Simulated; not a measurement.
# Timings for C2H5FGaNO: LDA and revPBE0

C2H5FGaNO (SMILES NC(F)=[C](O)[GaH2]) has 11 atoms, and is taken here as neutral and with spin multiplicity 3, which need not be its ground state. A run at the revPBE0/x2c-TZVPPall level (273 basis functions) needed 7.0 s, on 4 threads of an Intel Xeon at 2.6 GHz.

Neighbour distances include: Ga–C 1.92 Å, C–F 1.33 Å, C–O 1.40 Å, C–N 1.36 Å. Single points, computed with an electronic-structure code. Hardware for each run: 4 threads of an Intel Xeon at 2.6 GHz.
- LDA (pcseg-2, 263 functions; restricted open-shell; no search from other starts; also forces): 2.5 s; energy −2228.58222 hartree, dipole 6.33 D
- revPBE0 (x2c-TZVPPall, 273 functions; unrestricted): 7.0 s; energy −2252.81561 hartree

No ratio is drawn from the two times, since the runs differ in settings.

The revPBE0/x2c-TZVPPall run was launched with `dft run in.yaml --threads 4 --pin off --events-out ev --progress --plain --max-ram 10444MiB`.

Each time is the wall time of a single run on a host shared with other jobs, which makes it rough. The times of the program are those of a development build of December 2026. Unless noted, its times include a search for a lower state from other starts. Results belong to these settings; their convergence is not shown here.
